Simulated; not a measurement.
The cost of calculations on C3H3K

C3H3K (SMILES C=[C]1[CH+][K-]1) has 7 atoms, and is taken here as neutral and with spin multiplicity 1. A run at the r²SCAN-D4/def2-SVP level (81 basis functions) finished in 2.5 s, on 1 thread of an Arm Neoverse V1. Every run below took under ten seconds.

Neighbour distances: K–C 2.65 to 3.38 Å, C–C 1.27 to 1.32 Å, C–H 1.08 Å. Single points, run with an electronic-structure code. Hardware for each run: 1 thread of an Arm Neoverse V1.

Method     Basis                    Energy (hartree)  Wall time  Notes
r²SCAN-D4  def2-SVP (81 functions)  −715.69077        2.5 s      no search from other starts
HF         STO-3G (31 functions)    −706.89618        0.52 s

No ratio is drawn from the two times, since the runs differ in settings.

The r²SCAN-D4/def2-SVP run was launched with:
    dft run input.yaml --threads 1 --pin off --max-ram 2610MiB --events-out events.jsonl --progress --plain --runs-dir runs

Times are wall-clock times, each measured once on a host shared with other jobs, which makes it rough. The program was a development build of December 2026, and later builds may differ in speed. Unless noted, its times include a search for a lower state from other starts. Results belong to these settings; their convergence is not shown here.
